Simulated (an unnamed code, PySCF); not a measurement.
# C6H6N2S at 4 levels of theory: results, times and hardware

C6H6N2S (SMILES CC(=S)c1ccncn1) has 15 atoms, and is taken here as neutral and with spin multiplicity 1. A run at the CCSD(T)/def2-SVP level (160 basis functions) took 68 s in the unnamed code, on 4 threads of an Arm Neoverse V1.

Neighbour distances: C–S 1.64 Å, C–N 1.33 to 1.34 Å, C–C 1.39 to 1.50 Å, C–H 1.09 to 1.10 Å. Single points, computed with the unnamed code. Each one ran with 4 threads of an Arm Neoverse V1.

| Method | Basis | Energy (hartree) | Correlation energy (hartree) | Wall time | Notes |
| --- | --- | --- | --- | --- | --- |
| MP2 | def2-TZVPP (374 functions) | −738.75269 | −1.51073 | 20 s | 13 frozen orbitals |
| CCSD(T) | def2-SVP (160 functions) | −738.06399 | −1.33684 | 68 s | 13 frozen orbitals |

No ratio is drawn from the two times, since the runs differ in settings.

Another geometry was used too. Neighbour distances: C–S 1.63 Å, C–N 1.32 to 1.33 Å, C–C 1.39 to 1.49 Å, C–H 1.08 to 1.09 Å. NMR calculation, run with PySCF 2.14.0 (with in-house routines). Settings: pcSseg-1 (190 functions); density fitting; PBE0. Result: mean C shielding 32.1 ppm, mean H shielding 25.60 ppm, HOMO–LUMO gap 3.76 eV.

Another geometry was used too. Neighbour distances: C–S 1.63 Å, C–N 1.32 to 1.34 Å, C–C 1.39 to 1.48 Å, C–H 1.08 to 1.09 Å. Single point, computed with the unnamed code. Settings: def2-SVP (160 functions); no search from other starts. r²SCAN-D4 took 3.3 s on 4 threads of an Arm Neoverse V1. Result: energy −739.33101 hartree.

The CCSD(T)/def2-SVP run was launched with `dft run input.yaml --threads 4 --pin off --max-ram 7830MiB --events-out events.jsonl --progress --plain --runs-dir runs`.

Each time is the wall time of a single run on a host shared with other jobs, which makes it rough. The times of the unnamed code are those of a development build of December 2026. Unless noted, its times include a search for a lower state from other starts. Results belong to these settings; their convergence is not shown here.
